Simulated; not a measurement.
# The cost of calculations on CH2BFO

CH2BFO has 6 atoms, and is taken here with a charge of +1 and with spin multiplicity 2. A run at the CCSD(T)/def2-TZVPP level (152 basis functions) needed 1.9 min, on 2 threads of an Arm Neoverse V1. Every run below took under five minutes.

Neighbour distances include: C–F 1.35 Å, C–O 1.45 Å, B–O 1.34 Å, B–C 1.51 Å. Single points, computed with an electronic-structure code. Settings: unrestricted. Hardware for each run: 2 threads of an Arm Neoverse V1.

| Method | Basis | Energy (hartree) | Correlation energy (hartree) | Wall time | Notes |
| --- | --- | --- | --- | --- | --- |
| PBE-D4 | def2-TZVPP (152 functions) | −238.65111 | – | 2.4 s |  |
| r²SCAN-D4 | def2-TZVPP (152 functions) | −238.78966 | – | 6.0 s |  |
| B3LYP-D4 | def2-TZVPP (152 functions) | −238.90738 | – | 3.5 s |  |
| PBE0-D4 | def2-TZVPP (152 functions) | −238.64442 | – | 3.2 s |  |
| ωB97M-V | def2-TZVPP (152 functions) | −238.82666 | – | 12 s |  |
| B2PLYP | def2-TZVPP (152 functions) | −238.73924 | – | 5.0 s | 4 frozen orbitals |
| MP2 | def2-QZVPP (288 functions) | −238.48258 | −0.76037 | 21 s | 4 frozen orbitals |
| CCSD(T) | def2-TZVPP (152 functions) | −238.46305 | −0.75170 | 1.9 min | 4 frozen orbitals |

No ratio to PBE-D4/def2-TZVPP is drawn for the higher levels, because of different settings or searches for a lower state.

The CCSD(T)/def2-TZVPP run was launched with `dft run in.yaml --threads 2 --pin off --events-out ev --progress --plain --max-ram 4352MiB`.

Times are wall-clock times, each measured once on a host shared with other jobs, which makes it rough. The program was a development build of December 2026, and later builds may differ in speed. Unless noted, its times include a search for a lower state from other starts. Results belong to these settings; their convergence is not shown here.
